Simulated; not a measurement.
# How long does PBE0 take for LiF2?

LiF2 has 3 atoms, and is taken here with a charge of +1 and with spin multiplicity 1. A run at the PBE0-D4/def2-TZVPD level (97 basis functions) finished in 7.4 s, on 1 thread of an Arm Neoverse V2.

Neighbour distances: Li–F 2.06 Å. No bond of normal length joins LiF and F, which come within 2.96 Å. Single points with forces, computed with an electronic-structure code. Settings: def2-TZVPD (97 functions).
- HF: 1.7 s on 1 thread of an Intel Xeon 6975P-C (Granite Rapids); energy −205.75194 hartree
- PBE0-D4: 7.4 s on 1 thread of an Arm Neoverse V2; energy −206.49711 hartree

No cost ratio is given, since the runs differ in hardware.

The PBE0-D4 run was launched with `dft run input.yaml --threads 1 --pin off --max-ram 2560MiB --backend cpu --events-out ev --progress --plain --runs-dir out`.

Times are wall-clock times, each measured once on a host shared with other jobs, which makes it rough. The program was a development build of December 2026, and later builds may differ in speed. Unless noted, its times include a search for a lower state from other starts. Results belong to these settings; their convergence is not shown here.
